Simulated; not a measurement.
Timings for SnPS3: PBE, HSE06 and more

The system is a crystal of composition SnPS3. A run at the HSE06 level (20 atoms, 4×2×2 k mesh) needed 3.6 min, on one NVIDIA H100 GPU and 2 threads of an AMD EPYC 7R13 (Zen 3).

Cell: 20 atoms, space group P2_1/c, edges of 6.530, 7.465 and 11.573 Å, angles of 90°, 125.5° and 90°, 22.98 Å³ per atom. Single points with forces, stress and bands on a path, run with an electronic-structure code. Settings: no spin polarisation. Each run used one NVIDIA H100 GPU and 2 threads of an AMD EPYC 7R13 (Zen 3).

Method  Basis        k mesh  Gap (eV)  Pressure (GPa)  Largest force (eV/Å)  Wall time
PBE     PAW, 420 eV  6×4×4   1.62      2.3             0.245                 37 s
r²SCAN  PAW, 500 eV  6×4×4   1.84      0.8             0.059                 38 s
HSE06   PAW, 420 eV  4×2×2   2.32      0.5             0.198                 3.6 min
PBE0    PAW, 420 eV  4×2×2   2.99      0.4             0.218                 3.8 min

No ratio to PBE is drawn for r²SCAN, HSE06 or PBE0, since the runs differ in settings. A busy host probably lengthened the run of PBE.

Starting cell: 20 atoms, space group P2_1/c, edges of 6.511, 7.381 and 11.385 Å, angles of 90°, 126.4° and 90°, 22.03 Å³ per atom. Relaxation of cell and atoms, run with an electronic-structure code. Settings: plane waves to 500 eV with PAW; a 4×4×4 k mesh; no spin polarisation. r²SCAN+rVV10 took 4.9 min on one NVIDIA H100 GPU and 2 threads of an AMD EPYC 7R13 (Zen 3). Result: relaxed volume 22.98 Å³/atom, gap 1.81 eV.

Each time is the wall time of a single run on a shared host, where other jobs can slow it. Other jobs may have used the GPU too. The program was a development build of December 2026, and later builds may differ in speed. Gaps are read on the k mesh, which can miss the band edges. The results hold for the settings shown, and need not be converged.
